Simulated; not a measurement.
# Si2H2SO: results and run times by method

Si2H2SO (SMILES O=[Si-]([SiH2+])=S) has 6 atoms, and is taken here as neutral and with spin multiplicity 1. A run at the r²SCAN-D4/def2-SVP level (78 basis functions) took 1.0 s, on 2 threads of an Intel Xeon Platinum 8488C (Sapphire Rapids). Every run below took under ten seconds.

Neighbour distances: Si–S 2.02 Å, Si–Si 2.35 Å, Si–O 1.51 Å, Si–H 1.47 to 1.48 Å. Single points, run with an electronic-structure code. Hardware for each run: 2 threads of an Intel Xeon Platinum 8488C (Sapphire Rapids).
- r²SCAN-D4 (def2-SVP, 78 functions; no search from other starts): 1.0 s; energy −1053.07923 hartree
- HF (STO-3G, 34 functions): 0.22 s; energy −1039.19038 hartree

No cost ratio is given, since the runs differ in settings.

The r²SCAN-D4/def2-SVP run was launched with `dft run input.yaml --threads 2 --pin off --max-ram 4350MiB --events-out events.jsonl --progress --plain --runs-dir runs`.

Each time is the wall time of a single run on a host shared with other jobs, which makes it rough. The program was a development build of December 2026, and later builds may differ in speed. Unless noted, its times include a search for a lower state from other starts. Results belong to these settings; their convergence is not shown here.
